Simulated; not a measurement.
Timings for GeHSF: r²SCAN and PBE0

GeHSF has 4 atoms, and is taken here as neutral and with spin multiplicity 3, which need not be its ground state. A geometry optimisation at the PBE0/def2-TZVP level (122 basis functions) finished in 34 s, on 1 thread of an AMD EPYC 9R45 (Zen 5).

Neighbour distances at the start: Ge–S 2.44 Å, Ge–F 1.90 Å, Ge–H 1.66 Å. Geometry optimisation, computed with an electronic-structure code. Settings: def2-TZVP (122 functions); unrestricted. PBE0 took 34 s on 1 thread of an AMD EPYC 9R45 (Zen 5). Result: energy −2575.14024 hartree, dipole 1.03 D.

Another geometry was used too. Neighbour distances: Ge–S 2.04 Å, Ge–F 1.77 Å, Ge–H 1.54 Å. Single point, run with an electronic-structure code. Settings: def2-SVP (69 functions); unrestricted; no search from other starts. r²SCAN-D4 took 5.4 s on 1 thread of an Intel Xeon at 2.5 GHz (Skylake/Cascade Lake). Result: energy −2575.01743 hartree.

The PBE0/def2-TZVP run was launched with:
    dft run in.yaml --threads 1 --pin off --events-out ev --progress --plain --max-ram 2176MiB

Each time is the wall time of a single run on a shared host, where other jobs can slow it. The program was a development build of December 2026, and later builds may differ in speed. Unless noted, its times include a search for a lower state from other starts. Results belong to these settings; their convergence is not shown here.
